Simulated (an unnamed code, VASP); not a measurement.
As: results and run times by method

The system is a periodic cell of composition As. A run at the HSE06 level (1 atom, 1×1×1 k mesh) finished in 13 s in the unnamed code, on 4 threads of an Intel Xeon Platinum 8488C (Sapphire Rapids).

Cell: 1 atom, edges of 14.000, 14.400 and 14.800 Å, angles of 90°. Single points, computed with the unnamed code. Settings: a 1×1×1 k mesh; spin-polarised; symmetry off.

Method  Basis                      Gap (eV)  Net moment (μB)  Wall time  Hardware
PBE     PAW (another set), 420 eV  2.31      3.00             9.0 s      4 threads, Intel Xeon Platinum 8488C (Sapphire Rapids)
r²SCAN  PAW (another set), 500 eV  3.36      3.00             8.1 min    4 threads, Arm Neoverse V2
HSE06   PAW (another set), 420 eV  3.77      3.00             13 s       4 threads, Intel Xeon Platinum 8488C (Sapphire Rapids)
PBE0    PAW (another set), 420 eV  4.52      3.00             13 s       4 threads, Intel Xeon Platinum 8488C (Sapphire Rapids)

No ratio to PBE is drawn for r²SCAN, HSE06 or PBE0, because of different hardware or settings or searches for a lower state. From PBE to HSE06 the gap goes from 2.31 to 3.77 eV.

The cell is the same as above. Single points with populations, run with VASP 6.6.1. Settings: a 1×1×1 k mesh; spin-polarised; symmetry off.

Method  Basis             Gap (eV)  Net moment (μB)  Hardware                                                 Notes
PBE     PAW (As), 520 eV  2.30      3.00             1 MPI rank, AMD EPYC 7571                                also fields on a grid
r²SCAN  PAW (As), 440 eV  3.31      3.00             1 MPI rank, Intel Xeon Platinum 8488C (Sapphire Rapids)
HSE06   PAW (As), 520 eV  3.77      3.00             1 MPI rank, AMD EPYC 7571

The gap is 1.47 eV wider with HSE06 than with PBE.

The HSE06 (unnamed code) run was launched with:
    dft run input.yaml --threads 4 --pin off --max-ram 10240MiB --backend cpu --events-out ev --progress --plain --runs-dir out

Times are wall-clock times, each measured once on a shared host, where other jobs can slow it. The times of the unnamed code are those of a development build of December 2026. With spin, its times can include a search for a lower state. Gaps lie between the cell's highest filled and lowest empty level on the k mesh. Results belong to these settings; their convergence is not shown here.
